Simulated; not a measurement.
# The cost of calculations on Cs2F2

Cs2F2 has 4 atoms, and is taken here with a charge of +1 and with spin multiplicity 2. A run at the CCSD(T)/def2-TZVPP level (134 basis functions) took 2.2 min, on 4 threads of an Arm Neoverse V2, building on an earlier run. Every run below took under five minutes.

Neighbour distances: Cs–Cs 4.08 Å, Cs–F 2.62 Å. Single points, run with an electronic-structure code. Settings: unrestricted; core potential. Hardware for each run: 4 threads of an Arm Neoverse V2.

| Method | Basis | Energy (hartree) | Correlation energy (hartree) | Wall time | Notes |
| --- | --- | --- | --- | --- | --- |
| PBE-D4 | def2-TZVP (120 functions) | −239.76925 | – | 4.6 s | no search from other starts; started from an earlier run |
| r²SCAN-D4 | def2-TZVP (120 functions) | −239.87927 | – | 15 s | no search from other starts; started from an earlier run |
| PBE0-D4 | def2-TZVP (120 functions) | −239.73042 | – | 22 s |  |
| CCSD(T) | def2-TZVPP (134 functions) | −239.34277 | −0.80276 | 2.2 min | 2 frozen orbitals; no search from other starts; started from an earlier run |

No ratio to PBE-D4/def2-TZVP is drawn for r²SCAN-D4/def2-TZVP, PBE0-D4/def2-TZVP or CCSD(T)/def2-TZVPP, because of different settings or a start from an earlier run. The T1 diagnostic reaches 0.059, so coupled cluster is less dependable here than usual.

The CCSD(T)/def2-TZVPP run was launched with `dft run in.yaml --threads 4 --pin off --events-out ev --progress --plain --max-ram 3916MiB`.

Times are wall-clock times, each measured once on a host shared with other jobs, which makes it rough. The program was a development build of December 2026, and later builds may differ in speed. Unless noted, its times include a search for a lower state from other starts. Results belong to these settings; their convergence is not shown here.
